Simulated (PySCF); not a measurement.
# C3H2ClPS: results and run times by method

C3H2ClPS (SMILES Clc1cpcs1) has 8 atoms, and is taken here as neutral and with spin multiplicity 1. An NMR calculation at the PBE0/pcSseg-1 level (133 basis functions) needed 9.5 s in PySCF, on 1 thread of an Intel Xeon Platinum 8488C (Sapphire Rapids). Every run below took under a minute.

Neighbour distances include: C–Cl 1.72 Å, C–S 1.70 to 1.72 Å, C–P 1.71 to 1.77 Å, C–C 1.37 Å. NMR calculations, computed with PySCF 2.14.0 (with in-house routines). Settings: density fitting. Hardware for each run: 1 thread of an Intel Xeon Platinum 8488C (Sapphire Rapids).
- B97-2 (pcSseg-2, 265 functions): 31 s; mean C shielding 24.9 ppm, mean H shielding 23.07 ppm, HOMO–LUMO gap 5.05 eV
- PBE0 (pcSseg-1, 133 functions; continuum solvent, methanol): 9.5 s; mean C shielding 25.7 ppm, mean H shielding 22.68 ppm, HOMO–LUMO gap 5.42 eV

No ratio is drawn from the two times, since the runs differ in settings.

Each time is the wall time of a single run on a shared host, where other jobs can slow it. The results hold for the settings shown, and need not be converged.
